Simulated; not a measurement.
The cost of calculations on BSiN2H8OCl

BSiN2H8OCl has 14 atoms, and is taken here as neutral and with spin multiplicity 1. A geometry optimisation at the PBE0-D4/def2-SVP level (132 basis functions) took 92 s, on 4 threads of an Arm Neoverse V1.

Neighbour distances at the start include: B–Cl 1.84 Å, Si–O 1.67 Å, B–N 1.40 to 1.41 Å, Si–H 1.50 to 1.51 Å. No bond of normal length joins BN2H4Cl and SiH4O, which come within 2.57 Å. Geometry optimisation, run with an electronic-structure code. Settings: def2-SVP (132 functions). PBE0-D4 took 92 s on 4 threads of an Arm Neoverse V1. Result: energy −963.34607 hartree, dipole 3.50 D.

Neighbour distances at the start include: B–Cl 1.79 Å, Si–O 1.68 Å, B–N 1.41 to 1.49 Å, Si–H 1.50 to 1.51 Å. No bond of normal length joins BN2H4Cl and SiH4O, which come within 2.25 Å. Geometry optimisation, computed with an electronic-structure code. Settings: def2-SVP (132 functions). PBE-D4 took 31 s on 4 threads of an Arm Neoverse V2. Result: energy −963.26124 hartree, dipole 3.36 D.

The PBE0-D4 run was launched with:
    dft run input.yaml --threads 4 --pin off --max-ram 5120MiB --backend cpu --events-out ev --progress --plain --runs-dir out

Times are wall-clock times, each measured once on a host shared with other jobs, which makes it rough. The times of the program are those of a development build of December 2026. Unless noted, its times include a search for a lower state from other starts. The results hold for the settings shown, and need not be converged.
